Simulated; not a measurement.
# Cs2NaTlBr6: results and run times by method

The system is a crystal of composition Cs2NaTlBr6. A run at the r²SCAN level (10 atoms, 4×4×4 k mesh) needed 69 s, on 2 threads of an Arm Neoverse N1. Every run below took under five minutes.

Cell: 10 atoms, space group Fm-3m, edges of 8.125 Å, angles of 60°, 37.93 Å³ per atom. Single points with forces, stress, Bader charges and fields on a grid, run with an electronic-structure code. Settings: plane waves to 500 eV with PAW; a 4×4×4 k mesh; no spin polarisation. Each one ran with 2 threads of an Arm Neoverse N1.

| Method | Gap (eV) | Pressure (GPa) | Largest force (eV/Å) | Wall time |
| --- | --- | --- | --- | --- |
| PBE | 0.81 | 0.0 | 0.007 | 58 s |
| r²SCAN | 1.15 | −1.0 | 0.113 | 69 s |

No ratio is drawn from the two times, since the runs differ in settings. From PBE to r²SCAN the gap goes from 0.81 to 1.15 eV.

The r²SCAN run was launched with `dft run input.yaml --threads 2 --pin off --max-ram 4096MiB --backend cpu --events-out ev --progress --plain --runs-dir out`.

Each time is the wall time of a single run on a host shared with other jobs, which makes it rough. The times of the program are those of a development build of December 2026. Gaps are read on the k mesh, which can miss the band edges. Results belong to these settings; their convergence is not shown here.
